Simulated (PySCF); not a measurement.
# HgH2OI3 at 2 levels of theory: results, times and hardware

HgH2OI3 has 7 atoms, and is taken here with a charge of −1 and with spin multiplicity 1. A run at the CAM-B3LYP level (134 basis functions) finished in 26 s in PySCF, on 4 threads of an Intel Xeon at 2.5 GHz (Skylake/Cascade Lake), building on an earlier run.

Neighbour distances: Hg–I 2.73 to 2.81 Å, O–H 0.97 Å. No bond of normal length joins HgI3 and H2O, which come within 2.85 Å. Single points with forces, run with PySCF 2.14.0. Settings: Hg def2-SVP with ECP60, I def2-SVP with ECP28, O def2-SVP, H def2-SVP (134 functions); density fitting; started from an earlier run. Hardware for each run: 4 threads of an Intel Xeon at 2.5 GHz (Skylake/Cascade Lake).

| Method | Energy (hartree) | HOMO–LUMO gap (eV) | Wall time |
| --- | --- | --- | --- |
| revPBE | −1123.35103 | 2.79 | 18 s |
| CAM-B3LYP | −1123.12245 | 6.56 | 26 s |

No cost ratio is given, because of a start from an earlier run.

The CAM-B3LYP run was launched with `OMP_NUM_THREADS=4 python run.py`.

Times are wall-clock times, each measured once on a host shared with other jobs, which makes it rough. The results hold for the settings shown, and need not be converged.
